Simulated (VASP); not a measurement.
# The cost of calculations on FeBiO3

The system is a crystal of composition FeBiO3. A relaxation of cell and atoms at the r²SCAN level (10 atoms, 6×6×6 k mesh) finished in 58 min in VASP, with 8 MPI ranks on an Intel Xeon Platinum 8259CL (Cascade Lake).

Starting cell: 10 atoms, space group R3c, edges of 5.637 Å, angles of 59.4°, 12.50 Å³ per atom. Relaxations of cell and atoms, run with VASP 6.6.1. Further output: populations. Settings: plane waves to 600 eV with PAW (Bi_d, Fe, O); a 6×6×6 k mesh; spin-polarised.
- PBE-D3(BJ): 16 min with 4 MPI ranks on an Intel Xeon 6975P-C (Granite Rapids); relaxed volume 12.38 Å³/atom, gap 0.98 eV
- r²SCAN: 58 min with 8 MPI ranks on an Intel Xeon Platinum 8259CL (Cascade Lake); relaxed volume 12.40 Å³/atom, gap 1.87 eV

No ratio is drawn from the two times, since the runs differ in hardware and settings. The gap is 0.89 eV wider with r²SCAN than with PBE-D3(BJ). The time of r²SCAN includes a first step with PBE, which took 2.4 min.

Each step of the r²SCAN run was launched with `mpirun -np 8 vasp_std > vasp.out`.

Each time is the wall time of a single run on a shared host, where other jobs can slow it. Gaps are read on the k mesh, which can miss the band edges. Results belong to these settings; their convergence is not shown here.
